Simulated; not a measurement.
# How long does CCSD(T) take for NaAlBH2?

NaAlBH2 has 5 atoms, and is taken here as neutral and with spin multiplicity 2. A run at the CCSD(T)/def2-TZVPP level (133 basis functions) finished in 59 s, on 2 threads of an Intel Xeon 6975P-C (Granite Rapids). Every run below took under a minute.

Neighbour distances: Na–Al 3.07 Å, Al–B 2.06 Å, Na–H 1.97 Å, B–H 1.19 Å. Single points, run with an electronic-structure code. Settings: def2-TZVPP (133 functions); unrestricted. Hardware for each run: 2 threads of an Intel Xeon 6975P-C (Granite Rapids).
- PBE-D4: 13 s; energy −430.31546 hartree
- r²SCAN-D4: 48 s; energy −430.52970 hartree
- B3LYP-D4: 31 s; energy −430.65678 hartree
- PBE0-D4: 20 s; energy −430.34907 hartree
- ωB97M-V: 34 s; energy −430.54788 hartree
- CCSD(T) (7 frozen orbitals): 59 s; energy −429.83596 hartree, correlation energy −0.36513 hartree

No ratio to PBE-D4 is drawn for the higher levels, because of different settings or searches for a lower state. ⟨S²⟩ of the unrestricted determinant reaches 1.29, against 0.75 for a pure spin state. The T1 diagnostic reaches 0.063, so coupled cluster is less dependable here than usual.

The CCSD(T) run was launched with `dft run in.yaml --threads 2 --pin off --events-out ev --progress --plain --max-ram 4352MiB`.

Each time is the wall time of a single run on a host shared with other jobs, which makes it rough. The program was a development build of December 2026, and later builds may differ in speed. Unless noted, its times include a search for a lower state from other starts. Results belong to these settings; their convergence is not shown here.
